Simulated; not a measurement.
# How long does B3LYP take for HfPNH5F3?

HfPNH5F3 has 11 atoms, and is taken here as neutral and with spin multiplicity 1. A geometry optimisation at the B3LYP/def2-SVP level (131 basis functions) took 72 s, on 4 threads of an Arm Neoverse V2.

Neighbour distances at the start: Hf–F 1.91 to 1.92 Å, Hf–N 2.15 Å, P–H 1.43 Å, N–H 1.02 Å. No bond of normal length joins HfNH2F3 and PH3, which come within 2.11 Å. Geometry optimisation, computed with an electronic-structure code. Settings: def2-SVP (131 functions); core potential. B3LYP took 72 s on 4 threads of an Arm Neoverse V2. Result: energy −746.60023 hartree, dipole 2.59 D.

Neighbour distances at the start: Hf–F 1.91 to 1.96 Å, Hf–N 2.01 Å, P–H 1.42 to 1.43 Å, N–H 1.02 Å. No bond of normal length joins HfNH2F3 and PH3, which come within 2.13 Å. Geometry optimisation, run with an electronic-structure code. Settings: def2-SVP (131 functions); core potential. PBE0-D4 took 49 s on 4 threads of an AMD EPYC 9R45 (Zen 5). Result: energy −746.07929 hartree, dipole 4.87 D.

The B3LYP run was launched with `dft run input.yaml --threads 4 --pin off --max-ram 5120MiB --backend cpu --events-out ev --progress --plain --runs-dir out`.

Times are wall-clock times, each measured once on a host shared with other jobs, which makes it rough. The program was a development build of December 2026, and later builds may differ in speed. Unless noted, its times include a search for a lower state from other starts. Results belong to these settings; their convergence is not shown here.
